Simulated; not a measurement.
# Timings for SnSiH7Cl: PBE and B3LYP

SnSiH7Cl has 10 atoms, and is taken here as neutral and with spin multiplicity 1. A geometry optimisation at the B3LYP-D4/def2-SVP level (97 basis functions) needed 46 s, on 2 threads of an AMD EPYC 7571. Every run below took under a minute.

Neighbour distances at the start: Sn–Cl 2.40 Å, Sn–H 1.70 to 1.72 Å, Si–H 1.44 to 1.49 Å. No bond of normal length joins SnH3Cl and SiH4, which come within 2.54 Å. Geometry optimisation, run with an electronic-structure code. Settings: def2-SVP (97 functions); core potential. B3LYP-D4 took 46 s on 2 threads of an AMD EPYC 7571. Result: energy −968.07560 hartree, dipole 2.40 D.

Neighbour distances at the start: Sn–Cl 2.38 Å, Sn–H 1.72 to 1.73 Å, Si–H 1.48 to 1.51 Å. No bond of normal length joins SnH3Cl and SiH4, which come within 1.87 Å. Geometry optimisation, run with an electronic-structure code. Settings: def2-SVP (97 functions); core potential. PBE-D4 took 31 s on 2 threads of an Intel Xeon Platinum 8259CL (Cascade Lake). Result: energy −967.58735 hartree, dipole 2.43 D.

The B3LYP-D4 run was launched with `dft run input.yaml --threads 2 --pin off --max-ram 3072MiB --backend cpu --events-out ev --progress --plain --runs-dir out`.

Times are wall-clock times, each measured once on a host shared with other jobs, which makes it rough. The times of the program are those of a development build of December 2026. Unless noted, its times include a search for a lower state from other starts. Results belong to these settings; their convergence is not shown here.
